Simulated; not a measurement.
# CaBeO2 at 5 levels of theory: results, times and hardware

The system is a crystal of composition CaBeO2. A run at the G₀W₀@PBE level (4 atoms, 6×6×4 k mesh) finished in 3.2 min, on 2 threads of an Arm Neoverse V1. Every run below took under five minutes.

Cell: 4 atoms, space group P3m1, edges of 3.249, 3.249 and 5.287 Å, angles of 90°, 90° and 120°, 12.08 Å³ per atom. Single points, computed with an electronic-structure code. Settings: no spin polarisation. Each run used 2 threads of an Arm Neoverse V1.

| Method | Basis | k mesh | Gap (eV) | Pressure (GPa) | Largest force (eV/Å) | Wall time | Notes |
| --- | --- | --- | --- | --- | --- | --- | --- |
| PBE | PAW, 420 eV | 12×12×6 | 3.01 | 2.4 | 0.126 | 7.6 s | also forces, stress, bands on a path and fields on a grid |
| r²SCAN | PAW, 500 eV | 12×12×6 | 3.51 | 0.0 | 0.000 | 14 s | also forces, stress, bands on a path and fields on a grid |
| HSE06 | PAW, 420 eV | 6×6×4 | 4.51 | −0.3 | 0.122 | 45 s | also forces, stress and bands on a path |
| PBE0 | PAW, 420 eV | 6×6×4 | 5.23 | −0.3 | 0.124 | 46 s | also forces, stress and bands on a path |
| G₀W₀@PBE | PAW, 420 eV | 6×6×4 | 4.50 | – | – | 3.2 min | 144 empty bands; screening to 120 eV; contour deformation |

No ratio to PBE is drawn for the higher levels, since the runs differ in settings. The 4.50 eV of G₀W₀@PBE is a quasiparticle gap; its starting point has 3.01 eV.

Starting cell: 4 atoms, space group P3m1, edges of 3.286, 3.286 and 5.298 Å, angles of 90°, 90° and 120°, 12.38 Å³ per atom. Relaxation of cell and atoms, computed with an electronic-structure code. Settings: plane waves to 500 eV with PAW; a 12×12×4 k mesh; no spin polarisation. r²SCAN took 43 s on 2 threads of an Arm Neoverse V1. Result: relaxed volume 12.08 Å³/atom, gap 3.51 eV.

The G₀W₀@PBE run was launched with `dft run input.yaml --threads 2 --pin off --max-ram 2211MiB --backend cpu --events-out ev --progress --plain --runs-dir out`.

Times are wall-clock times, each measured once on a shared host, where other jobs can slow it. The program was a development build of December 2026, and later builds may differ in speed. Gaps are read on the k mesh, which can miss the band edges. The results hold for the settings shown, and need not be converged.
